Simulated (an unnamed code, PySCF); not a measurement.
# C5H12S: results and run times by method

C5H12S (SMILES CCCCCS) has 18 atoms, and is taken here as neutral and with spin multiplicity 1. A run at the CCSD(T)/def2-TZVPP level (365 basis functions) finished in 25 s in the unnamed code, on one NVIDIA H100 GPU and 2 threads of an AMD EPYC 7R13 (Zen 3).

Neighbour distances: C–S 1.81 Å, C–C 1.52 Å, S–H 1.34 Å, C–H 1.09 to 1.10 Å. Single points, computed with the unnamed code. Each one ran with one NVIDIA H100 GPU and 2 threads of an AMD EPYC 7R13 (Zen 3).

| Method | Basis | Energy (hartree) | Correlation energy (hartree) | HOMO–LUMO gap (eV) | Dipole (D) | Wall time | Notes |
| --- | --- | --- | --- | --- | --- | --- | --- |
| LDA | def2-TZVPP (365 functions) | −592.77629 | – | 5.06 | – | 4.0 s |  |
| revPBE-D4 | def2-TZVPP (365 functions) | −595.94560 | – | 5.17 | – | 3.5 s |  |
| B97M-V | def2-TZVPP (365 functions) | −595.94502 | – | 5.67 | – | 4.4 s |  |
| r²SCAN-D4 | def2-TZVPP (365 functions) | −595.88717 | – | 5.77 | 1.63 | 4.0 s | also forces |
| BHLYP-D4 | def2-TZVPP (365 functions) | −595.92179 | – | 9.20 | – | 4.4 s |  |
| HSE06-D4 | def2-TZVPP (365 functions) | −595.64417 | – | 6.51 | – | 4.2 s |  |
| PBE0-D4 | def2-TZVPP (365 functions) | −595.66547 | – | 7.29 | – | 3.2 s |  |
| B2PLYP | def2-TZVPP (365 functions) | −595.71510 | – | – | – | 6.5 s | 10 frozen orbitals |
| MP2 | def2-QZVPP (715 functions) | −595.09912 | −1.13330 | – | – | 9.5 s | 10 frozen orbitals |
| RPA@PBE | def2-TZVPP (365 functions) | −595.68793 | −1.80259 | – | – | 4.7 s | 10 frozen orbitals |
| CCSD(T) | def2-TZVPP (365 functions) | −595.12767 | −1.18248 | – | – | 25 s | 10 frozen orbitals |

No ratio to LDA/def2-TZVPP is drawn for the higher levels, because of different settings or a GPU on a shared host.

Another geometry was used too. Neighbour distances: C–S 1.83 Å, C–C 1.52 to 1.53 Å, S–H 1.33 Å, C–H 1.09 Å. Single points, run with PySCF 2.14.0. Settings: 6-31G* (112 functions). Each one ran with 1 thread of an Intel Xeon at 2.7 GHz.

| Method | Energy (hartree) | Correlation energy (hartree) | HOMO–LUMO gap (eV) | Dipole (D) | Notes |
| --- | --- | --- | --- | --- | --- |
| PBE | −595.45706 | – | 5.44 | 1.78 |  |
| r²SCAN | −595.76092 | – | 5.99 | 1.85 |  |
| PBE0 | −595.54026 | – | 7.74 | 1.82 |  |
| B2PLYP | −595.50915 | – | – | – | 10 frozen orbitals |
| CCSD(T) | −594.71060 | −0.87693 | – | – | 10 frozen orbitals |

The CCSD(T)/def2-TZVPP run was launched with `dft run in.yaml --threads 2 --pin off --events-out ev --progress --plain --max-ram 32768MiB --backend cuda --devices 0, --max-vram 18GiB`.

Each time is the wall time of a single run on a shared host, where other jobs can slow it. Other jobs may have used the GPU too. The unnamed code was a development build of December 2026, and later builds may differ in speed. Unless noted, its times include a search for a lower state from other starts. Results belong to these settings; their convergence is not shown here.
